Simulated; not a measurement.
# TiNi3 at 2 levels of theory: results, times and hardware

The system is a crystal of composition TiNi3. A relaxation of cell and atoms at the r²SCAN level (4 atoms, 14×14×14 k mesh) finished in 2.2 min, on 1 thread of an Arm Neoverse V1. Every run below took under five minutes.

Starting cell: 4 atoms, space group Pm-3m, edges of 3.588 Å, angles of 90°, 11.55 Å³ per atom. Relaxations of cell and atoms, computed with an electronic-structure code. Settings: a 14×14×14 k mesh; no spin polarisation.

| Method | Basis | Relaxed volume (Å³/atom) | Gap (eV) | Wall time | Hardware | Notes |
| --- | --- | --- | --- | --- | --- | --- |
| PBE | PAW, 420 eV | 11.77 | none | 57 s | 1 thread, Intel Xeon Platinum 8259CL (Cascade Lake) | also fields on a grid |
| r²SCAN | PAW, 500 eV | 11.39 | none | 2.2 min | 1 thread, Arm Neoverse V1 |  |

No cost ratio is given, since the runs differ in hardware and settings.

The r²SCAN run was launched with `dft run input.yaml --threads 1 --pin off --max-ram 3072MiB --backend cpu --events-out ev --progress --plain --runs-dir out`.

Each time is the wall time of a single run on a shared host, where other jobs can slow it. The program was a development build of December 2026, and later builds may differ in speed. The results hold for the settings shown, and need not be converged.
